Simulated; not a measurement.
# CHGaO2 at 11 levels of theory: results, times and hardware

CHGaO2 has 5 atoms, and is taken here as neutral and with spin multiplicity 1. A run at the CCSD(T)/def2-TZVPP level (155 basis functions) needed 35 s, on 2 threads of an Arm Neoverse V1.

Neighbour distances: C–O 1.15 to 1.16 Å, Ga–H 1.68 Å. No bond of normal length joins CO2 and GaH, which come within 2.94 Å. Single points, computed with an electronic-structure code. Each one ran with 2 threads of an Arm Neoverse V1.

| Method | Basis | Energy (hartree) | Correlation energy (hartree) | HOMO–LUMO gap (eV) | Dipole (D) | Wall time | Notes |
| --- | --- | --- | --- | --- | --- | --- | --- |
| LDA | def2-TZVPP (155 functions) | −2109.63939 | – | 2.36 | – | 0.80 s |  |
| BLYP-D4 | def2-TZVPP (155 functions) | −2114.15441 | – | 2.44 | – | 1.5 s |  |
| B97M-V | def2-TZVPP (155 functions) | −2113.67659 | – | 2.75 | – | 6.0 s |  |
| r²SCAN-D4 | def2-TZVPP (155 functions) | −2113.97983 | – | 2.89 | 0.73 | 3.5 s | also forces |
| HSE06-D4 | def2-TZVPP (155 functions) | −2113.62040 | – | 3.43 | – | 2.1 s |  |
| PBE0-D4 | def2-TZVPP (155 functions) | −2113.62937 | – | 4.19 | – | 1.8 s |  |
| r²SCANh-D4 | def2-TZVPP (155 functions) | −2113.95445 | – | 3.52 | – | 3.3 s |  |
| PBE-QIDH | def2-TZVPP (155 functions) | −2113.25268 | – | – | – | 3.7 s | 12 frozen orbitals |
| MP2 | def2-QZVPP (290 functions) | −2112.66394 | −1.09955 | – | – | 11 s | 12 frozen orbitals |
| RPA@PBE | def2-TZVPP (155 functions) | −2112.68146 | −1.22917 | – | – | 3.2 s | 12 frozen orbitals |
| CCSD(T) | def2-TZVPP (155 functions) | −2112.35758 | −0.84140 | – | – | 35 s | 12 frozen orbitals |

With matching settings and hardware, PBE-QIDH/def2-TZVPP took about 2.4 times as long as BLYP-D4/def2-TZVPP, RPA@PBE/def2-TZVPP about 2.1 times and CCSD(T)/def2-TZVPP about 23 times. No ratio to BLYP-D4/def2-TZVPP is drawn for r²SCAN-D4/def2-TZVPP or MP2/def2-QZVPP, since the runs differ in settings.

The CCSD(T)/def2-TZVPP run was launched with `dft run in.yaml --threads 2 --pin off --events-out ev --progress --plain --max-ram 4352MiB`.

Times are wall-clock times, each measured once on a shared host, where other jobs can slow it. The program was a development build of December 2026, and later builds may differ in speed. Unless noted, its times include a search for a lower state from other starts. Results belong to these settings; their convergence is not shown here.
